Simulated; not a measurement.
How long does CCSD(T) take for C4H9BFN?

C4H9BFN (SMILES CC#[N+][B-](C)(C)F) has 16 atoms, and is taken here as neutral and with spin multiplicity 1. A run at the CCSD(T)/def2-SVP level (143 basis functions) took 17 s, on 8 threads of an Arm Neoverse V1. Every run below took under a minute.

Neighbour distances include: B–F 1.40 Å, C–N 1.14 Å, C–C 1.44 Å, B–N 1.69 Å. Single points, computed with an electronic-structure code. Hardware for each run: 8 threads of an Arm Neoverse V1.

Method        Basis                       Energy (hartree)  Correlation energy (hartree)  HOMO–LUMO gap (eV)  Dipole (D)  Wall time  Notes
LDA           def2-TZVPP (343 functions)  −334.62524        –                             4.12                –           1.4 s
BLYP-D4       def2-TZVPP (343 functions)  −337.38644        –                             4.22                –           2.1 s
B97M-V        def2-TZVPP (343 functions)  −337.45594        –                             4.93                –           8.5 s
r²SCAN-D4     def2-TZVPP (343 functions)  −337.29778        –                             4.73                7.72        4.5 s      also forces
CAM-B3LYP-D4  def2-TZVPP (343 functions)  −337.33825        –                             9.28                –           3.5 s
HSE06-D4      def2-TZVPP (343 functions)  −337.07885        –                             5.90                –           3.2 s
PBE0-D4       def2-TZVPP (343 functions)  −337.09801        –                             6.69                –           3.0 s
PBE-QIDH      def2-TZVPP (343 functions)  −337.04610        –                             –                   –           6.5 s      7 frozen orbitals
MP2           def2-TZVPP (343 functions)  −336.71718        −1.23423                      –                   –           4.3 s      7 frozen orbitals
RPA@PBE       def2-TZVPP (343 functions)  −337.40278        −1.99216                      –                   –           7.0 s      7 frozen orbitals
CCSD(T)       def2-SVP (143 functions)    −336.18244        −1.08607                      –                   –           17 s       7 frozen orbitals

At the same numerical settings on the same kind of machine, PBE-QIDH/def2-TZVPP took about 4.8 times as long as LDA/def2-TZVPP, MP2/def2-TZVPP about 3.2 times and RPA@PBE/def2-TZVPP about 5.2 times. No ratio to LDA/def2-TZVPP is drawn for r²SCAN-D4/def2-TZVPP or CCSD(T)/def2-SVP, since the runs differ in settings.

The CCSD(T)/def2-SVP run was launched with:
    dft run in.yaml --threads 8 --pin off --events-out ev --progress --plain --max-ram 18278MiB

Times are wall-clock times, each measured once on a host shared with other jobs, which makes it rough. The times of the program are those of a development build of December 2026. Unless noted, its times include a search for a lower state from other starts. The results hold for the settings shown, and need not be converged.
